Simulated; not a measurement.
Ge2S4: results and run times by method

Ge2S4 has 6 atoms, and is taken here as neutral and with spin multiplicity 3, which need not be its ground state. A run at the CCSD(T)/def2-SVP level (136 basis functions) finished in 73 s, on 4 threads of an Arm Neoverse V2, building on an earlier run. Every run below took under five minutes.

Neighbour distances: Ge–S 2.19 to 2.37 Å, S–S 2.06 Å. Single points, run with an electronic-structure code. Settings: unrestricted; no search from other starts. Hardware for each run: 4 threads of an Arm Neoverse V2.

Method     Basis                      Energy (hartree)  Correlation energy (hartree)  Wall time  Notes
PBE-D4     def2-TZVP (244 functions)  −5745.65487       –                             6.5 s      started from an earlier run
r²SCAN-D4  def2-TZVP (244 functions)  −5746.80700       –                             18 s       started from an earlier run
HF         6-31G (106 functions)      −5740.05263       –                             2.5 s
B3LYP-D4   6-31G (106 functions)      −5746.16591       –                             4.2 s
BHLYP-D4   def2-TZVP (244 functions)  −5746.87871       –                             21 s       started from an earlier run
PBE0-D4    def2-TZVP (244 functions)  −5745.85713       –                             15 s       started from an earlier run
B2PLYP     def2-TZVP (244 functions)  −5745.67372       –                             25 s       38 frozen orbitals; started from an earlier run
MP2        def2-TZVP (244 functions)  −5742.08543       −1.10263                      15 s       38 frozen orbitals; started from an earlier run
CCSD(T)    def2-SVP (136 functions)   −5740.87628       −0.98016                      73 s       38 frozen orbitals; started from an earlier run

With matching settings and hardware, B3LYP-D4/6-31G took about 1.7 times as long as HF/6-31G. No ratio to HF/6-31G is drawn for the other higher levels, since the runs differ in settings.

The CCSD(T)/def2-SVP run was launched with:
    dft run in.yaml --threads 4 --pin off --events-out ev --progress --plain --max-ram 4787MiB

Each time is the wall time of a single run on a host shared with other jobs, which makes it rough. The times of the program are those of a development build of December 2026. Results belong to these settings; their convergence is not shown here.
